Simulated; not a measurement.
# The cost of calculations on B2PF

B2PF (SMILES F[B+][B-]#P) has 4 atoms, and is taken here as neutral and with spin multiplicity 3, which need not be its ground state. A run at the CCSD(T)/def2-TZVPP level (135 basis functions) finished in 2.8 min, on 1 thread of an Intel Xeon at 2.5 GHz (Skylake/Cascade Lake). Every run below took under five minutes.

Neighbour distances: B–P 1.79 Å, B–F 1.30 Å, B–B 1.57 Å. Single points, computed with an electronic-structure code. Settings: unrestricted. Each one ran with 1 thread of an Intel Xeon at 2.5 GHz (Skylake/Cascade Lake).

| Method | Basis | Energy (hartree) | Correlation energy (hartree) | Dipole (D) | Wall time | Notes |
| --- | --- | --- | --- | --- | --- | --- |
| PBE0 | def2-TZVPD (157 functions) | −490.57110 | – | 1.38 | 42 s | also forces |
| CCSD(T) | def2-TZVPP (135 functions) | −490.11452 | −0.56502 | – | 2.8 min | 8 frozen orbitals |

No cost ratio is given, since the runs differ in settings. ⟨S²⟩ of the unrestricted determinant reaches 2.54, against 2.00 for a pure spin state. The T1 diagnostic reaches 0.055, so coupled cluster is less dependable here than usual.

The CCSD(T)/def2-TZVPP run was launched with `dft run input.yaml --threads 1 --pin off --max-ram 2610MiB --events-out events.jsonl --progress --plain --runs-dir runs`.

Times are wall-clock times, each measured once on a shared host, where other jobs can slow it. The times of the program are those of a development build of December 2026. Unless noted, its times include a search for a lower state from other starts. The results hold for the settings shown, and need not be converged.
